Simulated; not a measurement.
# Timings for Ga36AlC3N36H9: PBE, HSE06 and more

The system is a slab of composition Ga36AlC3N36H9. A run at the HSE06-D3(BJ) level (85 atoms, 1×1×1 k mesh) took 2.6 min, on 8 threads of an Intel Xeon Platinum 8488C (Sapphire Rapids). Every run below took under five minutes.

Cell: 85 atoms, edges of 9.567, 10.370 and 21.944 Å, angles of 90°. Single points, computed with an electronic-structure code. Settings: a 1×1×1 k mesh; no spin polarisation.
- LDA (plane waves to 420 eV with PAW; also forces): 2.6 s on one NVIDIA H100 GPU and 4 threads of an AMD EPYC 7R13 (Zen 3); gap 0.73 eV, largest force 2.887 eV/Å
- PBE (plane waves to 420 eV with PAW; also forces): 2.8 s on one NVIDIA H100 GPU and 4 threads of an AMD EPYC 7R13 (Zen 3); gap 0.73 eV, largest force 2.425 eV/Å
- r²SCAN (plane waves to 500 eV with PAW; also forces): 7.9 s on one NVIDIA H100 GPU and 4 threads of an AMD EPYC 7R13 (Zen 3); gap 1.00 eV, largest force 2.851 eV/Å
- HSE06-D3(BJ) (plane waves to 420 eV with PAW): 2.6 min on 8 threads of an Intel Xeon Platinum 8488C (Sapphire Rapids); gap 1.80 eV
- HSE06-D3(BJ) (plane waves to 420 eV with PAW): 16 s on one NVIDIA H100 GPU and 4 threads of an AMD EPYC 7R13 (Zen 3); gap 1.80 eV

No ratio to PBE is drawn for r²SCAN, HSE06-D3(BJ) (CPU) or HSE06-D3(BJ) (GPU), since the runs differ in hardware or settings. The gap is 1.07 eV wider with HSE06-D3(BJ) (CPU) than with PBE. The forces show that the atoms are well away from equilibrium.

The HSE06-D3(BJ) (CPU) run was launched with `dft run input.yaml --threads 8 --pin off --max-ram 15360MiB --backend cpu --events-out ev --progress --plain --runs-dir out`.

Each time is the wall time of a single run on a host shared with other jobs, which makes it rough. Other jobs may have used the GPU too. The times of the program are those of a development build of December 2026. Gaps lie between the cell's highest filled and lowest empty level on the k mesh. Results belong to these settings; their convergence is not shown here.
